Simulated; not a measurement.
# The cost of calculations on CH7BOSi

CH7BOSi (SMILES BC[SiH2]O) has 11 atoms, and is taken here as neutral and with spin multiplicity 3, which need not be its ground state. A run at the MP2/def2-TZVPD level (220 basis functions) finished in 2.3 min, on 2 threads of an AMD EPYC 7B13 (Zen 3). Every run below took under five minutes.

Neighbour distances include: Si–O 1.65 Å, Si–C 1.89 Å, B–C 1.53 Å, Si–H 1.48 to 1.49 Å. Single point with forces, run with an electronic-structure code. Settings: def2-TZVPD (220 functions); restricted open-shell. MP2 (8 frozen orbitals) took 2.3 min on 2 threads of an AMD EPYC 7B13 (Zen 3). Result: energy −430.94844 hartree, correlation energy −0.62827 hartree.

Another geometry was used too. Neighbour distances include: Si–O 1.70 Å, Si–C 1.83 Å, B–C 1.59 Å, Si–H 1.41 to 1.51 Å. The geometry need not be a minimum. Single point with forces, run with an electronic-structure code. Settings: x2c-TZVPPall (233 functions); unrestricted. LDA took 9.0 s on 2 threads of an AMD EPYC 7B13 (Zen 3). Result: energy −430.06755 hartree, dipole 3.21 D.

The MP2/def2-TZVPD run was launched with `dft run in.yaml --threads 2 --pin off --events-out ev --progress --plain --max-ram 4352MiB`.

Each time is the wall time of a single run on a shared host, where other jobs can slow it. The program was a development build of December 2026, and later builds may differ in speed. Unless noted, its times include a search for a lower state from other starts. The results hold for the settings shown, and need not be converged.
